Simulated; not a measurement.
GaSiH4OF at 2 levels of theory: results, times and hardware

GaSiH4OF has 8 atoms, and is taken here with a charge of +1 and with spin multiplicity 2. A run at the PBE0/def2-TZVPD level (213 basis functions) took 1.7 min, on 1 thread of an Arm Neoverse N1. Every run below took under five minutes.

Neighbour distances include: Ga–O 1.79 Å, Si–F 1.63 Å, Si–O 1.63 Å, Ga–H 1.56 Å. Single point, computed with an electronic-structure code. Settings: def2-TZVPD (213 functions); unrestricted. PBE0 took 1.7 min on 1 thread of an Arm Neoverse N1. Result: energy −2391.08634 hartree.

Another geometry was used too. Neighbour distances include: Ga–O 2.00 Å, Si–F 1.93 Å, Si–O 1.69 Å, Ga–H 1.60 to 1.61 Å. The geometry need not be a minimum. Single point, run with an electronic-structure code. Settings: def2-TZVPD (213 functions); unrestricted. B97M-V took 2.8 min on 4 threads of an Arm Neoverse V1. Result: energy −2391.01286 hartree.

The PBE0 run was launched with:
    dft run input.yaml --threads 1 --pin off --max-ram 2610MiB --events-out events.jsonl --progress --plain --runs-dir runs

Times are wall-clock times, each measured once on a host shared with other jobs, which makes it rough. The times of the program are those of a development build of December 2026. Unless noted, its times include a search for a lower state from other starts. Results belong to these settings; their convergence is not shown here.
